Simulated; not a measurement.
The cost of calculations on Ba2YCu3O6

The system is a crystal of composition Ba2YCu3O6. A run at the r²SCAN level (12 atoms, 9×9×3 k mesh) took 5.6 min, on 8 threads of an Intel Xeon at 2.5 GHz (Skylake/Cascade Lake). Every run below took under ten minutes.

Cell: 12 atoms, space group P4/mmm, edges of 3.865, 3.865 and 11.852 Å, angles of 90°, 14.75 Å³ per atom. Single points with forces, stress and field gradients, run with an electronic-structure code. Settings: a 9×9×3 k mesh; spin-polarised. Each one ran with 8 threads of an Intel Xeon at 2.5 GHz (Skylake/Cascade Lake).

Method  Basis                            Gap (eV)  Pressure (GPa)  Largest force (eV/Å)  Wall time  Notes
LDA+U   PAW (an earlier set), 420 eV     none      −6.6            0.238                 58 s       U = 4 eV on Cu; also populations and fields on a grid
PBEsol  PAW with unfrozen cores, 540 eV  none      −3.4            0.364                 4.2 min
r²SCAN  PAW (an earlier set), 500 eV     none      −1.2            0.311                 5.6 min    also populations

No ratio to LDA+U is drawn for r²SCAN, since the runs differ in settings.

Starting cell: 12 atoms, space group P4/mmm, edges of 3.865, 3.865 and 11.852 Å, angles of 90°, 14.75 Å³ per atom. Relaxation of cell and atoms, computed with an electronic-structure code. Settings: plane waves to 500 eV with PAW (an earlier set); an 8×8×3 k mesh; no spin polarisation. r²SCAN took 2.1 min on 4 threads of an Arm Neoverse V2. Result: relaxed volume 14.72 Å³/atom, no gap.

The r²SCAN (single point) run was launched with:
    dft run input.yaml --threads 8 --pin off --max-ram 18432MiB --backend cpu --events-out ev --progress --plain --runs-dir out

Times are wall-clock times, each measured once on a shared host, where other jobs can slow it. The times of the program are those of a development build of December 2026. With spin, its times can include a search for a lower state. Some runs may not have reached the lowest state. The results hold for the settings shown, and need not be converged.
